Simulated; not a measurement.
# Al16GeN14 at 3 levels of theory: results, times and hardware

The system is a supercell of composition Al16GeN14 with a charge of +1 per cell. A run at the HSE06 level (31 atoms, 1×1×1 shifted k mesh) took 32 s, on 8 threads of an Intel Xeon Platinum 8488C (Sapphire Rapids), building on an earlier run. Every run below took under a minute.

Cell: 31 atoms, edges of 6.260, 6.260 and 10.035 Å, angles of 90°, 90° and 120°, 10.98 Å³ per atom. Single points with forces, run with an electronic-structure code. Settings: a 1×1×1 shifted k mesh; spin-polarised; total moment held. Each one ran with 8 threads of an Intel Xeon Platinum 8488C (Sapphire Rapids).
- PBE (plane waves to 550 eV with PAW (an earlier set)): 4.9 s; gap 0.71 eV, largest force 0.021 eV/Å, net moment 1.00 μB
- r²SCAN (plane waves to 500 eV with PAW (an earlier set)): 8.4 s; gap 1.09 eV, largest force 0.247 eV/Å, net moment 1.00 μB
- HSE06 (plane waves to 420 eV with PAW (an earlier set); started from an earlier run; also populations, field gradients and analysis of states): 32 s; gap 1.69 eV, largest force 0.293 eV/Å, net moment 1.00 μB

No ratio to PBE is drawn for r²SCAN or HSE06, since the runs differ in settings. At one k point in this cell, the results of HSE06 may be off.

The HSE06 run was launched with `dft run input.yaml --threads 8 --pin off --max-ram 19783MiB --backend cpu --events-out ev --progress --plain --runs-dir out`.

Times are wall-clock times, each measured once on a shared host, where other jobs can slow it. The times of the program are those of a development build of December 2026. With spin, its times can include a search for a lower state. Gaps lie between the cell's highest filled and lowest empty level on the k mesh. The 1×1×1 mesh is coarse, and a denser one would cost more. The results hold for the settings shown, and need not be converged.
